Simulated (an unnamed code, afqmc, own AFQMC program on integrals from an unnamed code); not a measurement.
# GeNH at 14 levels of theory: results, times and hardware

GeNH has 3 atoms, and is taken here as neutral and with spin multiplicity 1. A run at the CCSDTQ/cc-pVDZ level (46 basis functions) needed 15 s in the unnamed code, on one NVIDIA H100 GPU and 2 threads of an AMD EPYC 7R13 (Zen 3).

Neighbour distances: Ge–N 1.63 Å, Ge–H 1.52 Å. Single points, run with the unnamed code.

| Method | Basis | Energy (hartree) | Correlation energy (hartree) | Wall time | Hardware | Notes |
| --- | --- | --- | --- | --- | --- | --- |
| PBE | cc-pVDZ (46 functions) | −2131.83150 | – | 0.94 s | 1 thread, AMD EPYC 7R13 (Zen 3) | unrestricted |
| revPBE | cc-pVDZ (46 functions) | −2132.03753 | – | 0.97 s | 1 thread, AMD EPYC 7R13 (Zen 3) | unrestricted |
| r²SCAN | cc-pVDZ (46 functions) | −2132.15802 | – | 2.1 s | 1 thread, AMD EPYC 7R13 (Zen 3) | unrestricted |
| HF | cc-pVDZ (46 functions) | −2130.22900 | – | 1.8 s | 1 thread, AMD EPYC 7R13 (Zen 3) | unrestricted |
| B3LYP | cc-pVDZ (46 functions) | −2132.24250 | – | 1.4 s | 1 thread, AMD EPYC 7R13 (Zen 3) | unrestricted |
| PBE0 | cc-pVDZ (46 functions) | −2131.86531 | – | 1.7 s | 1 thread, AMD EPYC 7R13 (Zen 3) | unrestricted |
| ωB97M-V | cc-pVDZ (46 functions) | −2132.05580 | – | 5.5 s | 1 thread, AMD EPYC 7R13 (Zen 3) | unrestricted |
| B2PLYP | cc-pVDZ (46 functions) | −2131.73240 | – | 4.6 s | 1 thread, AMD EPYC 7R13 (Zen 3) | 15 frozen orbitals; unrestricted |
| RPA@PBE | cc-pVDZ (46 functions) | −2130.61494 | −0.44963 | 1.4 s | 1 thread, AMD EPYC 7R13 (Zen 3) | 15 frozen orbitals; unrestricted |
| SC-NEVPT2(2,7) | def2-SVP (51 functions) | −2130.18838 | – | 8.0 s | 1 thread, Arm Neoverse V1 | frozen core |
| BCCD(T) | cc-pVTZ (87 functions) | −2130.65739 | −0.36899 | 3.1 s | 1 thread, Arm Neoverse V1 | 15 frozen orbitals |
| CCSDT(Q) | cc-pVDZ (46 functions) | −2130.52049 | −0.32138 | 3.2 s | 1 thread, AMD EPYC 7R13 (Zen 3) | 15 frozen orbitals |
| CCSDT(Q) | cc-pVTZ (87 functions) | −2130.66068 | −0.37227 | 59 s | 1 thread, Arm Neoverse V1 | 15 frozen orbitals |
| CCSDTQ | cc-pVDZ (46 functions) | −2130.51942 | −0.32030 | 15 s | 1 × NVIDIA H100 + 2 threads, AMD EPYC 7R13 (Zen 3) | 15 frozen orbitals |

On like hardware and at like settings, CCSDT(Q)/cc-pVTZ took about 19 times as long as BCCD(T)/cc-pVTZ. No ratio to BCCD(T)/cc-pVTZ is drawn for CCSDT(Q)/cc-pVDZ or CCSDTQ/cc-pVDZ, since the runs differ in hardware and settings. ⟨S²⟩ of the unrestricted determinant reaches 1.14, against 0.00 for a pure spin state.

Another geometry was used too. No bond of normal length joins Ge, N and H, which come within 3.62 Å. The geometry need not be a minimum. Single point, computed with afqmc (an in-house AFQMC program). Settings: cc-pVDZ (46 functions); unrestricted; 10 correlated electrons; integrals made beforehand. AFQMC/HF (phaseless, with the HF trial state; statistical error 1.31 millihartree) result: energy −2130.32617 hartree.

The CCSDTQ/cc-pVDZ run was launched with `dft run in.yaml --threads 2 --pin off --events-out ev --progress --plain --max-ram 24576MiB --backend cuda --devices 0, --max-vram 18GiB`.

Times are wall-clock times, each measured once on a shared host, where other jobs can slow it. Other jobs may have used the GPU too. The times of the unnamed code are those of a development build of December 2026. Unless noted, its times include a search for a lower state from other starts. The results hold for the settings shown, and need not be converged.
